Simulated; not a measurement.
# What PBE and r²SCAN cost for Be3ZnSe4

The system is a crystal of composition Be3ZnSe4. A run at the r²SCAN level (8 atoms, 6×6×2 k mesh) finished in 59 s, on 1 thread of an Intel Xeon 6975P-C (Granite Rapids), building on an earlier run. Every run below took under five minutes.

Cell: 8 atoms, space group P-4m2, edges of 3.746, 3.746 and 10.720 Å, angles of 90°, 18.80 Å³ per atom. Single points, run with an electronic-structure code. Settings: no spin polarisation. Each one ran with 1 thread of an Intel Xeon 6975P-C (Granite Rapids).
- LDA (plane waves to 420 eV with PAW; 6×6×2 mesh; also forces, stress, bands on a path, DOS, Bader charges, populations and fields on a grid): 1.7 min; gap 2.46 eV, pressure −4.6 GPa, largest force 0.207 eV/Å
- PBE (plane waves to 420 eV with PAW; 4×4×2 mesh; also forces and stress): 3.3 s; gap 2.60 eV, pressure 0.1 GPa, largest force 0.026 eV/Å
- r²SCAN (plane waves to 500 eV with PAW; 6×6×2 mesh; started from an earlier run; also bands on a path): 59 s; gap 3.07 eV

No ratio to PBE is drawn for r²SCAN, since the runs differ in settings.

The r²SCAN run was launched with `dft run input.yaml --threads 1 --pin off --max-ram 2560MiB --backend cpu --events-out ev --progress --plain --runs-dir out`.

Each time is the wall time of a single run on a host shared with other jobs, which makes it rough. The program was a development build of December 2026, and later builds may differ in speed. Gaps are read on the k mesh, which can miss the band edges. Results belong to these settings; their convergence is not shown here.
